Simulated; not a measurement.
# The cost of calculations on LiHF

LiHF has 3 atoms, and is taken here with a charge of +1 and with spin multiplicity 1. A run at the CCSD(T)/def2-QZVPPD level (134 basis functions) finished in 2.7 s, on 2 threads of an Intel Xeon 6975P-C (Granite Rapids).

Neighbour distances: Li–F 1.79 Å, F–H 0.93 Å. Single points, run with an electronic-structure code. Hardware for each run: 2 threads of an Intel Xeon 6975P-C (Granite Rapids).

| Method | Basis | Energy (hartree) | Correlation energy (hartree) | HOMO–LUMO gap (eV) | Wall time | Notes |
| --- | --- | --- | --- | --- | --- | --- |
| BLYP-D4 | def2-TZVPPD (79 functions) | −107.80065 | – | – | 0.40 s |  |
| PBE-D4 | def2-TZVPPD (79 functions) | −107.68917 | – | – | 0.30 s |  |
| B97M-V | def2-TZVPPD (79 functions) | −107.79826 | – | – | 0.96 s |  |
| r²SCAN-D4 | def2-TZVPPD (79 functions) | −107.76510 | – | – | 0.45 s |  |
| HF | STO-3G (11 functions) | −105.80954 | – | – | 0.05 s |  |
| B3LYP-D4 | def2-TZVPPD (79 functions) | −107.81880 | – | – | 0.35 s |  |
| HSE06-D4 | def2-TZVPPD (79 functions) | −107.69047 | – | – | 0.45 s |  |
| PBE0-D4 | def2-TZVPPD (79 functions) | −107.69538 | – | 13.32 | 0.30 s |  |
| B2PLYP | def2-TZVPPD (79 functions) | −107.75446 | – | – | 0.50 s | 1 frozen orbital |
| CCSD(T) | def2-TZVPPD (79 functions) | −107.65354 | −0.31394 | – | 0.85 s | 1 frozen orbital |
| CCSD(T) | def2-QZVPPD (134 functions) | −107.68232 | −0.33799 | – | 2.7 s | 1 frozen orbital |

No ratio to PBE-D4/def2-TZVPPD is drawn for the higher levels, because of different settings or a very short run.

The CCSD(T)/def2-QZVPPD run was launched with `dft run in.yaml --threads 2 --pin off --events-out ev --progress --plain --max-ram 5222MiB`.

Times are wall-clock times, each measured once on a shared host, where other jobs can slow it. The program was a development build of December 2026, and later builds may differ in speed. Unless noted, its times include a search for a lower state from other starts. Results belong to these settings; their convergence is not shown here.
